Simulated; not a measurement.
# The cost of calculations on Li3H4

Li3H4 has 7 atoms, and is taken here as neutral and with spin multiplicity 2. A run at the CCSD(T)/def2-TZVPD level (87 basis functions) needed 2.6 s, on 4 threads of an Arm Neoverse V2, building on an earlier run. Every run below took under ten seconds.

Neighbour distances: Li–Li 2.81 to 3.04 Å, Li–H 1.71 to 1.72 Å, H–H 0.75 Å. No bond of normal length joins Li3H2 and H2, which come within 2.06 Å. Single points, run with an electronic-structure code. Settings: unrestricted; no search from other starts. Each one ran with 4 threads of an Arm Neoverse V2.

| Method | Basis | Energy (hartree) | Correlation energy (hartree) | Wall time | Notes |
| --- | --- | --- | --- | --- | --- |
| BLYP-D4 | def2-TZVP (66 functions) | −24.90336 | – | 0.55 s | started from an earlier run |
| PBE-D4 | def2-TZVP (66 functions) | −24.83223 | – | 0.50 s | started from an earlier run |
| r²SCAN-D4 | def2-TZVP (66 functions) | −24.89427 | – | 1.1 s | started from an earlier run |
| HF | 6-31G (35 functions) | −24.61491 | – | 0.10 s |  |
| B3LYP-D4 | def2-TZVP (66 functions) | −24.95740 | – | 0.55 s | started from an earlier run |
| r²SCAN0-D4 | def2-TZVP (66 functions) | −24.89268 | – | 1.1 s | started from an earlier run |
| ωB97M-V | def2-TZVP (66 functions) | −24.85409 | – | 1.9 s | started from an earlier run |
| PBE-QIDH | def2-TZVP (66 functions) | −24.85391 | – | 0.50 s | no frozen orbitals; started from an earlier run |
| MP2 | def2-TZVP (66 functions) | −24.80288 | −0.16652 | 0.15 s | no frozen orbitals; started from an earlier run |
| RPA@PBE | def2-TZVP (66 functions) | −25.01123 | −0.38724 | 0.55 s | no frozen orbitals; started from an earlier run |
| CCSD(T) | def2-TZVPD (87 functions) | −24.85040 | −0.21053 | 2.6 s | no frozen orbitals; started from an earlier run |

No ratio to PBE-D4/def2-TZVP is drawn for the higher levels, because of different settings or a start from an earlier run.

The CCSD(T)/def2-TZVPD run was launched with `dft run in.yaml --threads 4 --pin off --events-out ev --progress --plain --max-ram 3916MiB`.

Each time is the wall time of a single run on a host shared with other jobs, which makes it rough. The times of the program are those of a development build of December 2026. Results belong to these settings; their convergence is not shown here.
